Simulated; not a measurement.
# C2H5Sn: results and run times by method

C2H5Sn (SMILES [CH2]1[CH2][SnH]1) has 8 atoms, and is taken here as neutral and with spin multiplicity 2. A run at the CCSD(T)/def2-SVP level (79 basis functions) finished in 44 s, on 1 thread of an Intel Xeon at 2.5 GHz (Skylake/Cascade Lake). Every run below took under a minute.

Neighbour distances: Sn–C 2.58 Å, C–C 1.39 Å, Sn–H 1.81 Å, C–H 1.10 Å. Single points, run with an electronic-structure code. Settings: unrestricted; core potential. Each run used 1 thread of an Intel Xeon at 2.5 GHz (Skylake/Cascade Lake).
- PBE0 (def2-TZVPD, 175 functions; also forces): 24 s; energy −293.39509 hartree, dipole 1.50 D
- MP2 (def2-TZVPP, 182 functions; 6 frozen orbitals): 43 s; energy −292.62016 hartree, correlation energy −0.65143 hartree
- CCSD(T) (def2-SVP, 79 functions; 6 frozen orbitals): 44 s; energy −292.30425 hartree, correlation energy −0.43133 hartree

No ratio to PBE0/def2-TZVPD is drawn for MP2/def2-TZVPP or CCSD(T)/def2-SVP, since the runs differ in settings.

Another geometry was used too. Neighbour distances: Sn–C 2.47 Å, C–C 1.40 Å, Sn–H 1.80 Å, C–H 1.08 Å. Single point, computed with an electronic-structure code. Settings: def2-SVP (79 functions); unrestricted; no search from other starts; core potential. r²SCAN-D4 took 6.3 s on 1 thread of an Intel Xeon at 2.5 GHz (Skylake/Cascade Lake). Result: energy −293.42302 hartree.

The CCSD(T)/def2-SVP run was launched with `dft run input.yaml --threads 1 --pin off --max-ram 2610MiB --events-out events.jsonl --progress --plain --runs-dir runs`.

Times are wall-clock times, each measured once on a host shared with other jobs, which makes it rough. The times of the program are those of a development build of December 2026. Unless noted, its times include a search for a lower state from other starts. Results belong to these settings; their convergence is not shown here.
